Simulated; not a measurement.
Timings for AlGeH4I: HF and r²SCAN

AlGeH4I has 7 atoms, and is taken here as neutral and with spin multiplicity 1. A run at the r²SCAN-D4/def2-SVP level (96 basis functions) finished in 1.5 s, on 2 threads of an Arm Neoverse V2. Every run below took under ten seconds.

Neighbour distances include: Ge–I 2.84 Å, Al–I 2.73 Å, Al–Ge 2.39 Å, Ge–H 1.70 Å. No bond of normal length joins AlGeH2I, H and H, which come within 0.83 Å. Single points, run with an electronic-structure code. Each one ran with 2 threads of an Arm Neoverse V2.

Method     Basis                    Energy (hartree)  Wall time  Notes
r²SCAN-D4  def2-SVP (96 functions)  −2619.25725       1.5 s      no search from other starts; core potential
HF         STO-3G (58 functions)    −9143.70593       0.40 s

No ratio is drawn from the two times, since the runs differ in settings.

The r²SCAN-D4/def2-SVP run was launched with:
    dft run input.yaml --threads 2 --pin off --max-ram 4350MiB --events-out events.jsonl --progress --plain --runs-dir runs

Each time is the wall time of a single run on a shared host, where other jobs can slow it. The times of the program are those of a development build of December 2026. Unless noted, its times include a search for a lower state from other starts. Results belong to these settings; their convergence is not shown here.
